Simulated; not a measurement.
The cost of calculations on SnSi16N24

The system is a supercell of composition SnSi16N24 with a charge of −4 per cell. A run at the HSE06 level (41 atoms, 1×1×1 shifted k mesh) finished in 26 s, on 8 threads of an Arm Neoverse V2. Every run below took under a minute.

Cell: 41 atoms, edges of 7.663, 7.663 and 8.778 Å, angles of 90°, 90° and 120°, 10.89 Å³ per atom. Single points with forces, computed with an electronic-structure code. Settings: no spin polarisation.

Method  Basis                         k mesh         Gap (eV)  Largest force (eV/Å)  Wall time  Hardware
PBE     PAW (an earlier set), 420 eV  2×2×2 shifted  2.87      0.167                 6.2 s      8 threads, Arm Neoverse V2
r²SCAN  PAW (an earlier set), 500 eV  1×1×1 shifted  3.45      0.420                 4.8 s      8 threads, Arm Neoverse V2
HSE06   PAW (an earlier set), 420 eV  1×1×1 shifted  4.40      0.464                 26 s       8 threads, Arm Neoverse V2
HSE06   PAW (an earlier set), 420 eV  1×1×1 shifted  4.40      0.464                 11 s       1 × NVIDIA H100 + 2 threads, AMD EPYC 7R13 (Zen 3)

No ratio to PBE is drawn for r²SCAN, HSE06 (CPU) or HSE06 (GPU), since the runs differ in hardware or settings.

The HSE06 (CPU) run was launched with:
    dft run input.yaml --threads 8 --pin off --max-ram 18841MiB --backend cpu --events-out ev --progress --plain --runs-dir out

Each time is the wall time of a single run on a shared host, where other jobs can slow it. Other jobs may have used the GPU too. The times of the program are those of a development build of December 2026. Gaps lie between the cell's highest filled and lowest empty level on the k mesh. The 1×1×1 mesh is coarse, and a denser one would cost more. Results belong to these settings; their convergence is not shown here.
